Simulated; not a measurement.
# What r²SCAN and CCSD(T) cost for C4H11BSi

C4H11BSi (SMILES B[SiH](C)CC=C) has 17 atoms, and is taken here as neutral and with spin multiplicity 1. A run at the CCSD(T)/def2-SVP level (143 basis functions) finished in 12 s, on 2 threads of an Intel Xeon 6975P-C (Granite Rapids). Every run below took under a minute.

Neighbour distances include: Si–C 1.89 to 1.92 Å, B–Si 2.02 Å, C–C 1.34 to 1.50 Å, Si–H 1.51 Å. Single points, run with an electronic-structure code. Each run used 2 threads of an Intel Xeon 6975P-C (Granite Rapids).
- MP2 (def2-TZVPP, 351 functions; 10 frozen orbitals): 9.6 s; energy −472.42774 hartree, correlation energy −0.90096 hartree
- CCSD(T) (def2-SVP, 143 functions; 10 frozen orbitals): 12 s; energy −472.07222 hartree, correlation energy −0.84730 hartree

No cost ratio is given, since the runs differ in settings.

Another geometry was used too. Neighbour distances include: Si–C 1.91 to 1.94 Å, B–Si 1.96 Å, C–C 1.32 to 1.48 Å, Si–H 1.48 Å. Single point, computed with an electronic-structure code. Settings: def2-SVP (143 functions); no search from other starts. r²SCAN-D4 took 1.5 s on 2 threads of an Intel Xeon 6975P-C (Granite Rapids). Result: energy −472.95396 hartree, HOMO–LUMO gap 2.98 eV.

The CCSD(T)/def2-SVP run was launched with `dft run input.yaml --threads 2 --pin off --max-ram 5220MiB --events-out events.jsonl --progress --plain --runs-dir runs`.

Each time is the wall time of a single run on a host shared with other jobs, which makes it rough. The times of the program are those of a development build of December 2026. Unless noted, its times include a search for a lower state from other starts. Results belong to these settings; their convergence is not shown here.
